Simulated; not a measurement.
# What HF and r²SCAN cost for C5H6ClNO

C5H6ClNO (SMILES COn1cccc1Cl) has 14 atoms, and is taken here as neutral and with spin multiplicity 1. A run at the r²SCAN-D4/def2-SVP level (146 basis functions) needed 4.2 s, on 2 threads of an Arm Neoverse V2. Every run below took under ten seconds.

Neighbour distances include: C–Cl 1.71 Å, N–O 1.37 Å, C–O 1.42 Å, C–N 1.36 Å. Single points, computed with an electronic-structure code. Hardware for each run: 2 threads of an Arm Neoverse V2.

| Method | Basis | Energy (hartree) | HOMO–LUMO gap (eV) | Wall time | Notes |
| --- | --- | --- | --- | --- | --- |
| r²SCAN-D4 | def2-SVP (146 functions) | −783.63843 | 5.33 | 4.2 s | no search from other starts |
| HF | STO-3G (50 functions) | −772.60635 | – | 0.34 s |  |

No ratio is drawn from the two times, since the runs differ in settings.

The r²SCAN-D4/def2-SVP run was launched with `dft run input.yaml --threads 2 --pin off --max-ram 5220MiB --events-out events.jsonl --progress --plain --runs-dir runs`.

Each time is the wall time of a single run on a shared host, where other jobs can slow it. The times of the program are those of a development build of December 2026. Unless noted, its times include a search for a lower state from other starts. Results belong to these settings; their convergence is not shown here.
